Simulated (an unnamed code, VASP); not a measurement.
HfO3: PBEsol and r²SCAN

The system is a crystal of composition HfO3. A relaxation of cell and atoms at the r²SCAN level (8 atoms, 6×6×4 k mesh) needed 3.4 min in the unnamed code, on 2 threads of an Intel Xeon at 2.5 GHz (Skylake/Cascade Lake).

Starting cell: 8 atoms, space group P2_1/m, edges of 4.309, 3.024 and 7.731 Å, angles of 90°, 97.4° and 90°, 12.49 Å³ per atom. Relaxation of cell and atoms, run with the unnamed code. Settings: plane waves to 500 eV with PAW; a 6×6×4 k mesh; no spin polarisation. r²SCAN took 3.4 min on 2 threads of an Intel Xeon at 2.5 GHz (Skylake/Cascade Lake). Result: relaxed volume 11.63 Å³/atom, gap 4.08 eV.

Starting cell: 8 atoms, space group P2_1/m, edges of 4.153, 2.911 and 7.418 Å, angles of 90°, 97.6° and 90°, 11.11 Å³ per atom. Relaxation of cell and atoms, run with VASP 6.6.1. Settings: plane waves to 600 eV with PAW (Hf_pv, O); a 6×6×4 k mesh; no spin polarisation; PBEsol. Result: relaxed volume 11.62 Å³/atom, gap 3.31 eV.

The r²SCAN run was launched with:
    dft run input.yaml --threads 2 --pin off --max-ram 5120MiB --backend cpu --events-out ev --progress --plain --runs-dir out

Each time is the wall time of a single run on a shared host, where other jobs can slow it. The unnamed code was a development build of December 2026, and later builds may differ in speed. Gaps are read on the k mesh, which can miss the band edges. Results belong to these settings; their convergence is not shown here.
